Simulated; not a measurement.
# What HF and r²SCAN cost for CH4AlInO

CH4AlInO has 8 atoms, and is taken here as neutral and with spin multiplicity 1. A run at the r²SCAN-D4/def2-SVP level (92 basis functions) finished in 1.7 s, on 1 thread of an Intel Xeon Platinum 8488C (Sapphire Rapids). Every run below took under ten seconds.

Neighbour distances: In–C 2.32 Å, Al–O 1.65 Å, O–H 0.95 Å, C–H 1.10 Å. No bond of normal length joins CH3In and AlHO, which come within 2.91 Å. Single points, computed with an electronic-structure code. Each run used 1 thread of an Intel Xeon Platinum 8488C (Sapphire Rapids).

| Method | Basis | Energy (hartree) | HOMO–LUMO gap (eV) | Wall time | Notes |
| --- | --- | --- | --- | --- | --- |
| r²SCAN-D4 | def2-SVP (92 functions) | −548.12484 | 2.58 | 1.7 s | no search from other starts; core potential |
| HF | STO-3G (50 functions) | −6035.37358 | – | 0.62 s |  |

No cost ratio is given, since the runs differ in settings.

The r²SCAN-D4/def2-SVP run was launched with `dft run input.yaml --threads 1 --pin off --max-ram 2610MiB --events-out events.jsonl --progress --plain --runs-dir runs`.

Each time is the wall time of a single run on a host shared with other jobs, which makes it rough. The program was a development build of December 2026, and later builds may differ in speed. Unless noted, its times include a search for a lower state from other starts. The results hold for the settings shown, and need not be converged.
